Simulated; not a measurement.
# How long does r²SCAN take for ScAgSe2?

The system is a crystal of composition ScAgSe2. A relaxation of cell and atoms at the r²SCAN+rVV10 level (8 atoms, 6×6×2 k mesh) took 1.9 min, on 4 threads of an Arm Neoverse V1. Every run below took under five minutes.

Starting cell: 8 atoms, space group P4/nmm, edges of 3.789, 3.789 and 11.474 Å, angles of 90°, 20.59 Å³ per atom. Relaxation of cell and atoms, run with an electronic-structure code. Settings: plane waves to 500 eV with PAW; a 6×6×2 k mesh; no spin polarisation. r²SCAN+rVV10 took 1.9 min on 4 threads of an Arm Neoverse V1. Result: relaxed volume 21.45 Å³/atom, no gap.

Starting cell: 8 atoms, space group P4/nmm, edges of 4.076, 4.076 and 11.528 Å, angles of 90°, 23.94 Å³ per atom. Relaxation of cell and atoms, run with an electronic-structure code. Further output: fields on a grid. Settings: plane waves to 420 eV with PAW; a 6×6×2 k mesh; no spin polarisation. PBEsol took 48 s on 4 threads of an Arm Neoverse V1. Result: relaxed volume 20.59 Å³/atom, no gap.

The r²SCAN+rVV10 run was launched with `dft run input.yaml --threads 4 --pin off --max-ram 4608MiB --backend cpu --events-out ev --progress --plain --runs-dir out`.

Times are wall-clock times, each measured once on a shared host, where other jobs can slow it. The times of the program are those of a development build of December 2026. The results hold for the settings shown, and need not be converged.
